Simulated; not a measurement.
# Ga47SiN48 at 2 levels of theory: results, times and hardware

The system is a supercell of composition Ga47SiN48 with a charge of +1 per cell. A run at the HSE06 level (96 atoms, 1×1×1 shifted k mesh) took 36 s, on one NVIDIA GB200 GPU and 8 threads of an Arm Neoverse V2. Every run below took under a minute.

Cell: 96 atoms, edges of 9.548, 11.025 and 10.371 Å, angles of 90°, 11.37 Å³ per atom. Single points with forces, populations and analysis of states, computed with an electronic-structure code. Settings: a 1×1×1 shifted k mesh; no spin polarisation; symmetry off. Hardware for each run: one NVIDIA GB200 GPU and 8 threads of an Arm Neoverse V2.

| Method | Basis | Gap (eV) | Largest force (eV/Å) | Wall time |
| --- | --- | --- | --- | --- |
| r²SCAN | PAW, 500 eV | 3.46 | 0.119 | 4.3 s |
| HSE06 | PAW, 420 eV | 4.33 | 0.150 | 36 s |

No ratio is drawn from the two times, since the runs differ in settings.

Starting cell: 96 atoms, edges of 9.548, 11.025 and 10.371 Å, angles of 90°, 11.37 Å³ per atom. Its atoms' positions may differ from those above. Relaxation of the atoms, computed with an electronic-structure code. Further output: populations and analysis of states. Settings: plane waves to 420 eV with PAW; a 1×1×1 shifted k mesh; no spin polarisation; symmetry off. HSE06 took 46 s on one NVIDIA GB200 GPU and 8 threads of an Arm Neoverse V2. Result: gap 4.33 eV.

The HSE06 (single point) run was launched with `dft run in.yaml --threads 8 --pin off --max-ram 118750MiB --runs-dir r --events-out ev --progress --plain --backend cuda --devices 0, --max-vram 170GiB`.

Times are wall-clock times, each measured once on a host shared with other jobs, which makes it rough. Other jobs may have used the GPU too. The program was a development build of December 2026, and later builds may differ in speed. Gaps lie between the cell's highest filled and lowest empty level on the k mesh. Results belong to these settings; their convergence is not shown here.
